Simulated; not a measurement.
# What B97M-V and ωB97X cost for GeSiH6O4

GeSiH6O4 has 12 atoms, and is taken here with a charge of +1 and with spin multiplicity 2. A run at the ωB97X/aug-cc-pVTZ level (431 basis functions) finished in 42 s, on 4 threads of an Intel Xeon 6975P-C (Granite Rapids). Every run below took under five minutes.

Neighbour distances: Ge–O 1.78 Å, Si–O 1.62 to 1.63 Å, Ge–H 1.53 to 1.54 Å, O–H 0.96 Å. Single points, computed with an electronic-structure code. Each one ran with 4 threads of an Intel Xeon 6975P-C (Granite Rapids).

| Method | Basis | Energy (hartree) | Wall time | Notes |
| --- | --- | --- | --- | --- |
| B97M-V | def2-TZVP (245 functions) | −2670.45763 | 26 s | unrestricted |
| r²SCAN0-D3(BJ) | def2-SVPD (202 functions) | −2670.01769 | 68 s | restricted open-shell; also forces |
| ωB97X | aug-cc-pVTZ (431 functions) | −2670.97180 | 42 s | unrestricted; no search from other starts; density fitting; also forces |

No ratio to B97M-V/def2-TZVP is drawn for r²SCAN0-D3(BJ)/def2-SVPD or ωB97X/aug-cc-pVTZ, since the runs differ in settings.

The ωB97X/aug-cc-pVTZ run was launched with `dft run in.yaml --threads 4 --pin off --events-out ev --progress --plain --max-ram 11315MiB`.

Each time is the wall time of a single run on a shared host, where other jobs can slow it. The times of the program are those of a development build of December 2026. Unless noted, its times include a search for a lower state from other starts. The results hold for the settings shown, and need not be converged.
